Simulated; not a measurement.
# How long does RPA@PBE take for C12H16CuF6O6?

C12H16CuF6O6 has 41 atoms, and is taken here as neutral and with spin multiplicity 2. A run at the RPA@PBE/def2-SVP level (447 basis functions) needed 16 s, on one NVIDIA H100 GPU and 2 threads of an AMD EPYC 7R13 (Zen 3), building on an earlier run. Every run below took under a minute.

Neighbour distances include: Cu–O 1.96 to 2.34 Å, C–F 1.34 Å, C–O 1.26 to 1.42 Å, C–C 1.40 to 1.54 Å. Single points, computed with an electronic-structure code. Settings: unrestricted; no search from other starts. Hardware for each run: one NVIDIA H100 GPU and 2 threads of an AMD EPYC 7R13 (Zen 3).

| Method | Basis | Energy (hartree) | Correlation energy (hartree) | Dipole (D) | Wall time | Notes |
| --- | --- | --- | --- | --- | --- | --- |
| PBE-D4 | def2-TZVP (885 functions) | −3156.73099 | – | 1.34 | 15 s | density fitting; started from an earlier run; also forces |
| revPBE-D4 | def2-TZVP (885 functions) | −3158.08958 | – | – | 14 s | density fitting; started from an earlier run |
| r²SCAN-D4 | def2-TZVP (885 functions) | −3157.85192 | – | – | 17 s | density fitting; started from an earlier run |
| HF | STO-3G (154 functions) | −3110.05530 | – | – | 4.2 s |  |
| PBE0-D4 | def2-TZVP (885 functions) | −3156.74444 | – | – | 13 s | density fitting; started from an earlier run |
| MP2 | def2-SVP (447 functions) | −3151.25729 | −4.05002 | – | 9.0 s | 33 frozen orbitals; started from an earlier run |
| RPA@PBE | def2-SVP (447 functions) | −3153.07531 | −6.22156 | – | 16 s | 33 frozen orbitals; started from an earlier run |

No ratio to PBE-D4/def2-TZVP is drawn for the higher levels, since the runs differ in settings. ⟨S²⟩ of the unrestricted determinant reaches 2.03, against 0.75 for a pure spin state.

The RPA@PBE/def2-SVP run was launched with `dft run in.yaml --threads 2 --pin off --events-out ev --progress --plain --max-ram 32768MiB --backend cuda --devices 0, --max-vram 18GiB`.

Each time is the wall time of a single run on a shared host, where other jobs can slow it. Other jobs may have used the GPU too. The program was a development build of December 2026, and later builds may differ in speed. The results hold for the settings shown, and need not be converged.
